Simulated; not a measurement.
# The cost of calculations on C8H7F

C8H7F (SMILES C#C.Fc1ccccc1) has 16 atoms, and is taken here as neutral and with spin multiplicity 1. A geometry optimisation at the B3LYP-D4/def2-TZVP level (321 basis functions) finished in 78 s, on 4 threads of a virtual AMD Turin (Zen 5). Every run below took under five minutes.

Neighbour distances at the start: C–F 1.34 Å, C–C 1.22 to 1.41 Å, C–H 1.08 to 1.10 Å. No bond of normal length joins C2H2 and C6H5F, which come within 2.65 Å. Geometry optimisations, run with an electronic-structure code.

| Method | Basis | Energy (hartree) | Dipole (D) | Wall time | Hardware |
| --- | --- | --- | --- | --- | --- |
| PBE-D4 | def2-SVP (161 functions) | −408.03070 | 1.15 | 23 s | 4 threads, virtual AMD Turin (Zen 5) |
| r²SCAN-D4 | def2-TZVP (321 functions) | −408.75031 | 1.33 | 47 s | 4 threads, virtual AMD Turin (Zen 5) |
| HF | 6-31G* (149 functions) | −406.37415 | 1.65 | 85 s | 4 threads, virtual AMD Turin (Zen 5) |
| B3LYP-D4 | def2-TZVP (321 functions) | −409.00761 | 1.43 | 78 s | 4 threads, virtual AMD Turin (Zen 5) |
| PBE0-D4 | def2-TZVP (321 functions) | −408.50956 | 1.38 | 4.1 min | 4 threads, Intel Xeon at 2.5 GHz (Skylake/Cascade Lake) |

No ratio to PBE-D4/def2-SVP is drawn for r²SCAN-D4/def2-TZVP, B3LYP-D4/def2-TZVP or PBE0-D4/def2-TZVP, since the runs differ in hardware or settings.

The B3LYP-D4/def2-TZVP run was launched with `dft run input.yaml --threads 4 --pin off --max-ram 10240MiB --backend cpu --events-out ev --progress --plain --runs-dir out`.

Times are wall-clock times, each measured once on a host shared with other jobs, which makes it rough. The program was a development build of December 2026, and later builds may differ in speed. Unless noted, its times include a search for a lower state from other starts. Results belong to these settings; their convergence is not shown here.
